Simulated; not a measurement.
# B3Si at 4 levels of theory: results, times and hardware

B3Si has 4 atoms, and is taken here with a charge of +1 and with spin multiplicity 1. A run at the CCSD(T)/def2-TZVPP level (135 basis functions) took 2.8 s, on 4 threads of an Arm Neoverse V1, building on an earlier run. Every run below took under ten seconds.

Neighbour distances: B–Si 1.92 Å, B–B 1.54 to 1.94 Å. Single points, run with an electronic-structure code. Settings: no search from other starts; started from an earlier run. Hardware for each run: 4 threads of an Arm Neoverse V1.
- PBE-D4 (def2-TZVP, 130 functions): 0.70 s; energy −363.27207 hartree, HOMO–LUMO gap 1.37 eV
- r²SCAN-D4 (def2-TZVP, 130 functions): 1.4 s; energy −363.44746 hartree, HOMO–LUMO gap 1.72 eV
- PBE0-D4 (def2-TZVP, 130 functions): 0.85 s; energy −363.29483 hartree, HOMO–LUMO gap 3.04 eV
- CCSD(T) (def2-TZVPP, 135 functions; 8 frozen orbitals): 2.8 s; energy −362.87103 hartree, correlation energy −0.40825 hartree

No ratio to PBE-D4/def2-TZVP is drawn for r²SCAN-D4/def2-TZVP, PBE0-D4/def2-TZVP or CCSD(T)/def2-TZVPP, because of different settings or a start from an earlier run. The T1 diagnostic reaches 0.066, so coupled cluster is less dependable here than usual.

The CCSD(T)/def2-TZVPP run was launched with `dft run in.yaml --threads 4 --pin off --events-out ev --progress --plain --max-ram 3916MiB`.

Times are wall-clock times, each measured once on a host shared with other jobs, which makes it rough. The program was a development build of December 2026, and later builds may differ in speed. Results belong to these settings; their convergence is not shown here.
